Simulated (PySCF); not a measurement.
# What BP86 and PBE0 cost for C6H9NS

C6H9NS (SMILES C=CC(=S)N(C)C=C) has 17 atoms, and is taken here as neutral and with spin multiplicity 1. An NMR calculation at the PBE0/pcSseg-1 level (188 basis functions) took 24 s in PySCF, on 1 thread of an Arm Neoverse V1.

Neighbour distances: C–S 1.65 Å, C–N 1.36 to 1.45 Å, C–C 1.33 to 1.46 Å, C–H 1.07 to 1.09 Å. Single points, run with PySCF 2.14.0 (with in-house routines). Settings: pcSseg-1 (188 functions); density fitting. Each one ran with 1 thread of an Intel Xeon 6975P-C (Granite Rapids).
- BP86: 21 s; energy −686.94183 hartree, HOMO–LUMO gap 2.16 eV, dipole 3.16 D
- HF: 3.3 s; energy −684.29010 hartree, HOMO–LUMO gap 10.13 eV, dipole 3.63 D

Neighbour distances: C–S 1.65 Å, C–N 1.36 to 1.45 Å, C–C 1.33 to 1.46 Å, C–H 1.07 to 1.09 Å. NMR calculation, computed with PySCF 2.14.0 (with in-house routines). Settings: pcSseg-1 (188 functions); density fitting. PBE0 took 24 s on 1 thread of an Arm Neoverse V1. Result: mean C shielding 58.7 ppm, mean H shielding 26.39 ppm, HOMO–LUMO gap 4.06 eV.

Times are wall-clock times, each measured once on a shared host, where other jobs can slow it. The results hold for the settings shown, and need not be converged.
